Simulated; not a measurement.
# Au8P at 7 levels of theory: results, times and hardware

Au8P has 9 atoms, and is taken here with a charge of −1 and with spin multiplicity 1. A run at the RPA@PBE/def2-SVPD level (304 basis functions) finished in 58 s, on 4 threads of an Arm Neoverse V1, building on an earlier run.

Neighbour distances: Au–Au 2.72 to 3.35 Å, Au–P 2.30 to 2.39 Å. Single points, run with an electronic-structure code. Settings: no search from other starts; core potential; started from an earlier run. Each run used 4 threads of an Arm Neoverse V1.

| Method | Basis | Energy (hartree) | Correlation energy (hartree) | HOMO–LUMO gap (eV) | Wall time | Notes |
| --- | --- | --- | --- | --- | --- | --- |
| LDA | def2-SVP (274 functions) | −1424.78841 | – | 1.49 | 6.0 s |  |
| PBE-D4 | def2-SVP (274 functions) | −1427.71713 | – | 1.51 | 15 s | also forces |
| r²SCAN-D4 | def2-SVP (274 functions) | −1427.95622 | – | 1.65 | 35 s |  |
| HF | def2-SVP (274 functions) | −1419.09654 | – | 5.07 | 15 s |  |
| BHLYP-D4 | def2-SVP (274 functions) | −1426.35649 | – | 3.55 | 30 s |  |
| PBE0-D4 | def2-SVP (274 functions) | −1427.32203 | – | 2.61 | 27 s |  |
| RPA@PBE | def2-SVPD (304 functions) | −1423.13041 | −4.23332 | – | 58 s | 5 frozen orbitals |

No ratio to PBE-D4/def2-SVP is drawn for the higher levels, since the runs differ in settings.

The RPA@PBE/def2-SVPD run was launched with `dft run in.yaml --threads 4 --pin off --events-out ev --progress --plain --max-ram 4787MiB`.

Each time is the wall time of a single run on a shared host, where other jobs can slow it. The program was a development build of December 2026, and later builds may differ in speed. Results belong to these settings; their convergence is not shown here.
